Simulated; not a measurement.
PtCd2O4: results and run times by method

The system is a crystal of composition PtCd2O4. A relaxation of cell and atoms at the r²SCAN+rVV10 level (7 atoms, 6×6×6 k mesh) needed 65 s, on 4 threads of an Arm Neoverse V1.

Starting cell: 7 atoms, space group I-4, edges of 5.052 Å, angles of 110.6°, 110.6° and 107.2°, 14.17 Å³ per atom. Relaxation of cell and atoms, computed with an electronic-structure code. Settings: plane waves to 500 eV with PAW; a 6×6×6 k mesh; no spin polarisation. r²SCAN+rVV10 took 65 s on 4 threads of an Arm Neoverse V1. Result: relaxed volume 13.95 Å³/atom, no gap.

Starting cell: 7 atoms, space group P1, edges of 5.037, 5.147 and 5.013 Å, angles of 111.6°, 109.3° and 108.1°, 14.17 Å³ per atom. Relaxation of cell and atoms, run with an electronic-structure code. Further output: fields on a grid. Settings: plane waves to 420 eV with PAW; a 4×4×4 k mesh; no spin polarisation. PBEsol took 5.3 min on 4 threads of an Arm Neoverse V1. Result: relaxed volume 13.62 Å³/atom, no gap.

The r²SCAN+rVV10 run was launched with:
    dft run input.yaml --threads 4 --pin off --max-ram 4608MiB --backend cpu --events-out ev --progress --plain --runs-dir out

Each time is the wall time of a single run on a host shared with other jobs, which makes it rough. The times of the program are those of a development build of December 2026. Results belong to these settings; their convergence is not shown here.
